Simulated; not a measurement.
# Timings for Li3IrSe3: PBE and r²SCAN

The system is a crystal of composition Li3IrSe3. A run at the r²SCAN level (7 atoms, 6×6×10 k mesh) needed 1.9 min, on 1 thread of an Intel Xeon at 2.5 GHz (Skylake/Cascade Lake). Every run below took under ten minutes.

Cell: 7 atoms, space group P-62m, edges of 6.798, 6.798 and 3.435 Å, angles of 90°, 90° and 120°, 19.64 Å³ per atom. Single points with forces and stress, run with an electronic-structure code. Settings: a 6×6×10 k mesh; no spin polarisation. Each one ran with 1 thread of an Intel Xeon at 2.5 GHz (Skylake/Cascade Lake).
- PBE (plane waves to 420 eV with PAW; also bands on a path, DOS, Bader charges, populations and fields on a grid): 6.1 min; no gap, pressure 0.0 GPa, largest force 0.000 eV/Å
- r²SCAN (plane waves to 500 eV with PAW): 1.9 min; gap 0.02 eV, pressure −0.9 GPa, largest force 0.144 eV/Å

No ratio is drawn from the two times, since the runs differ in settings.

The r²SCAN run was launched with `dft run input.yaml --threads 1 --pin off --max-ram 2560MiB --backend cpu --events-out ev --progress --plain --runs-dir out`.

Each time is the wall time of a single run on a shared host, where other jobs can slow it. The program was a development build of December 2026, and later builds may differ in speed. Gaps are read on the k mesh, which can miss the band edges. The results hold for the settings shown, and need not be converged.
